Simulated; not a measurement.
# What r²SCAN and PBE0 cost for CH8BFNSi

CH8BFNSi (SMILES CB(F)[NH2+][SiH3]) has 13 atoms, and is taken here with a charge of +1 and with spin multiplicity 3, which need not be its ground state. A run at the PBE0/def2-SVPD level (171 basis functions) took 14 s, on 2 threads of an AMD EPYC 7R43 (Zen 3).

Neighbour distances include: Si–N 1.93 Å, B–F 1.31 Å, B–N 1.55 Å, B–C 1.54 Å. Single point, computed with an electronic-structure code. Settings: def2-SVPD (171 functions); unrestricted. PBE0 took 14 s on 2 threads of an AMD EPYC 7R43 (Zen 3). Result: energy −510.84608 hartree.

Another geometry was used too. Neighbour distances include: Si–N 1.93 Å, B–F 1.30 Å, B–N 1.52 Å, B–C 1.55 Å. Single point, computed with an electronic-structure code. Settings: def2-SVP (114 functions); unrestricted; no search from other starts. r²SCAN-D4 took 6.3 s on 2 threads of an AMD EPYC 7R43 (Zen 3). Result: energy −511.06103 hartree.

The PBE0/def2-SVPD run was launched with `dft run input.yaml --threads 2 --pin off --max-ram 4350MiB --events-out events.jsonl --progress --plain --runs-dir runs`.

Each time is the wall time of a single run on a host shared with other jobs, which makes it rough. The program was a development build of December 2026, and later builds may differ in speed. Unless noted, its times include a search for a lower state from other starts. Results belong to these settings; their convergence is not shown here.
